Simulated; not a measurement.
# Timings for LaB6: PBE, CCSD(T) and more

LaB6 has 7 atoms, and is taken here with a charge of +1 and with spin multiplicity 1. A run at the CCSD(T)/def2-TZVPP level (242 basis functions) needed 6.9 min, on 4 threads of an Intel Xeon at 2.5 GHz, building on an earlier run. Every run below took under ten minutes.

Neighbour distances: La–B 2.32 to 2.66 Å, B–B 1.52 to 1.92 Å. Single points, run with an electronic-structure code. Settings: no search from other starts; core potential; started from an earlier run. Hardware for each run: 4 threads of an Intel Xeon at 2.5 GHz.

| Method | Basis | Energy (hartree) | Correlation energy (hartree) | HOMO–LUMO gap (eV) | Wall time | Notes |
| --- | --- | --- | --- | --- | --- | --- |
| PBE-D4 | def2-TZVP (226 functions) | −180.06635 | – | 0.88 | 4.3 s |  |
| r²SCAN-D4 | def2-TZVP (226 functions) | −180.18671 | – | 1.09 | 9.0 s | also forces |
| B3LYP-D4 | def2-TZVP (226 functions) | −180.28714 | – | 1.84 | 7.0 s |  |
| HSE06-D4 | def2-TZVP (226 functions) | −180.04488 | – | 1.52 | 6.5 s |  |
| PBE0-D4 | def2-TZVP (226 functions) | −180.05518 | – | 2.24 | 6.0 s |  |
| MP2 | def2-TZVP (226 functions) | −179.57779 | −0.78613 | – | 9.5 s | 6 frozen orbitals |
| RPA@PBE | def2-TZVP (226 functions) | −179.98031 | −1.25228 | – | 9.5 s | 6 frozen orbitals |
| CCSD(T) | def2-TZVPP (242 functions) | −179.67304 | −0.88005 | – | 6.9 min | 6 frozen orbitals |

No ratio to PBE-D4/def2-TZVP is drawn for the higher levels, because of different settings or a start from an earlier run.

The CCSD(T)/def2-TZVPP run was launched with `dft run in.yaml --threads 4 --pin off --events-out ev --progress --plain --max-ram 4787MiB`.

Each time is the wall time of a single run on a shared host, where other jobs can slow it. The times of the program are those of a development build of December 2026. Results belong to these settings; their convergence is not shown here.
